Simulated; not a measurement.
# How long does r²SCAN take for C3H8Al?

C3H8Al (SMILES [CH2]C[CH2][AlH2]) has 12 atoms, and is taken here as neutral and with spin multiplicity 2. A run at the r²SCAN-D4/def2-SVP level (100 basis functions) needed 8.1 s, on 2 threads of an AMD EPYC (Zen 3).

Neighbour distances: Al–C 2.00 Å, C–C 1.46 to 1.57 Å, Al–H 1.55 Å, C–H 1.07 to 1.10 Å. Single points, computed with an electronic-structure code. Settings: unrestricted. Hardware for each run: 2 threads of an AMD EPYC (Zen 3).
- r²SCAN-D4 (def2-SVP, 100 functions; no search from other starts): 8.1 s; energy −361.19918 hartree
- HF (STO-3G, 32 functions): 1.1 s; energy −355.82268 hartree

No ratio is drawn from the two times, since the runs differ in settings.

The r²SCAN-D4/def2-SVP run was launched with `dft run input.yaml --threads 2 --pin off --max-ram 4350MiB --events-out events.jsonl --progress --plain --runs-dir runs`.

Each time is the wall time of a single run on a shared host, where other jobs can slow it. The times of the program are those of a development build of December 2026. Unless noted, its times include a search for a lower state from other starts. Results belong to these settings; their convergence is not shown here.
